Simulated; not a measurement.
# What r²SCAN and PBE0 cost for InBPNH2

InBPNH2 (SMILES [PH2+]=B[N+]#[In-2]) has 6 atoms, and is taken here as neutral and with spin multiplicity 3, which need not be its ground state. A run at the PBE0/def2-TZVPD level (191 basis functions) finished in 50 s, on 2 threads of an AMD EPYC 7R43 (Zen 3). Every run below took under a minute.

Neighbour distances: In–N 2.11 Å, B–P 1.89 Å, B–N 1.27 Å, P–H 1.43 Å. Single point, computed with an electronic-structure code. Settings: def2-TZVPD (191 functions); unrestricted; core potential. PBE0 took 50 s on 2 threads of an AMD EPYC 7R43 (Zen 3). Result: energy −612.02569 hartree.

Another geometry was used too. Neighbour distances: In–N 2.10 Å, B–P 1.87 Å, B–N 1.26 Å, P–H 1.39 Å. Single point, run with an electronic-structure code. Settings: def2-SVP (82 functions); unrestricted; no search from other starts; core potential. r²SCAN-D4 took 5.4 s on 2 threads of an AMD EPYC 7R43 (Zen 3). Result: energy −612.04024 hartree.

The PBE0/def2-TZVPD run was launched with `dft run input.yaml --threads 2 --pin off --max-ram 4350MiB --events-out events.jsonl --progress --plain --runs-dir runs`.

Each time is the wall time of a single run on a shared host, where other jobs can slow it. The times of the program are those of a development build of December 2026. Unless noted, its times include a search for a lower state from other starts. Results belong to these settings; their convergence is not shown here.
